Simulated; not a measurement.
# Timings for C10H22Se: PBE, PBE0 and more

C10H22Se has 33 atoms, and is taken here with a charge of +1 and with spin multiplicity 2. A run at the PBE0-D4/def2-SVP level (282 basis functions) needed 23 s, on 4 threads of an Arm Neoverse V1. Every run below took under a minute.

Neighbour distances: C–Se 1.99 Å, C–C 1.53 to 1.54 Å, Se–H 1.49 Å, C–H 1.11 Å. Single points, computed with an electronic-structure code. Settings: def2-SVP (282 functions); unrestricted; no search from other starts. Hardware for each run: 4 threads of an Arm Neoverse V1.

| Method | Energy (hartree) | Wall time | Notes |
| --- | --- | --- | --- |
| LDA | −2787.81552 | 7.0 s | started from an earlier run |
| PBE-D4 | −2794.09761 | 15 s | started from an earlier run |
| PBE0-D4 | −2794.24279 | 23 s |  |

No ratio to PBE-D4 is drawn for PBE0-D4, since the runs differ in settings.

The PBE0-D4 run was launched with `dft run in.yaml --threads 4 --pin off --events-out ev --progress --plain --max-ram 6963MiB`.

Each time is the wall time of a single run on a host shared with other jobs, which makes it rough. The times of the program are those of a development build of December 2026. Results belong to these settings; their convergence is not shown here.
